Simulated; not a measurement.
Timings for CH7BrGeSi: r²SCAN, CCSD(T) and more

CH7BrGeSi (SMILES [CH3][GeH2][SiH2]Br) has 11 atoms, and is taken here as neutral and with spin multiplicity 1. A run at the CCSD(T)/def2-SVP level (131 basis functions) finished in 14 s, on 2 threads of an Intel Xeon 6975P-C (Granite Rapids). Every run below took under a minute.

Neighbour distances include: Si–Br 2.26 Å, Ge–Si 2.40 Å, Ge–C 1.97 Å, Ge–H 1.55 Å. Single points, run with an electronic-structure code. Each one ran with 2 threads of an Intel Xeon 6975P-C (Granite Rapids).

Method   Basis                       Energy (hartree)  Correlation energy (hartree)  Wall time  Notes
MP2      def2-TZVPP (267 functions)  −4979.58230       −0.84175                      6.3 s      24 frozen orbitals
CCSD(T)  def2-SVP (131 functions)    −4978.78437       −0.77257                      14 s       24 frozen orbitals

No cost ratio is given, since the runs differ in settings.

Another geometry was used too. Neighbour distances include: Si–Br 2.22 Å, Ge–Si 2.34 Å, Ge–C 1.97 Å, Ge–H 1.51 Å. Single point, run with an electronic-structure code. Settings: def2-SVP (131 functions); no search from other starts. r²SCAN-D4 took 1.5 s on 2 threads of an Intel Xeon 6975P-C (Granite Rapids). Result: energy −4982.25437 hartree, HOMO–LUMO gap 5.91 eV.

The CCSD(T)/def2-SVP run was launched with:
    dft run input.yaml --threads 2 --pin off --max-ram 5220MiB --events-out events.jsonl --progress --plain --runs-dir runs

Each time is the wall time of a single run on a host shared with other jobs, which makes it rough. The times of the program are those of a development build of December 2026. Unless noted, its times include a search for a lower state from other starts. Results belong to these settings; their convergence is not shown here.
